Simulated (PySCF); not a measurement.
B6SiH12 at 2 levels of theory: results, times and hardware

B6SiH12 has 19 atoms, and is taken here as neutral and with spin multiplicity 1. An NMR calculation at the PBE0/pcSseg-1 level (186 basis functions) took 24 s in PySCF, on 1 thread of an Arm Neoverse V1. Every run below took under a minute.

Neighbour distances: B–Si 2.04 to 2.32 Å, B–B 1.65 to 1.97 Å, Si–H 1.48 to 1.49 Å, B–H 1.17 to 1.37 Å. NMR calculations, run with PySCF 2.14.0 (with in-house routines). Settings: pcSseg-1 (186 functions); density fitting. Each run used 1 thread of an Arm Neoverse V1.

Method  Mean H shielding (ppm)  HOMO–LUMO gap (eV)  Wall time
OLYP    28.52                   3.69                44 s
PBE0    28.58                   5.56                24 s

With matching settings and hardware, PBE0 took about 0.55 times as long as OLYP. A ratio under one can come from fewer iterations or a quieter host.

Each time is the wall time of a single run on a shared host, where other jobs can slow it. The results hold for the settings shown, and need not be converged.
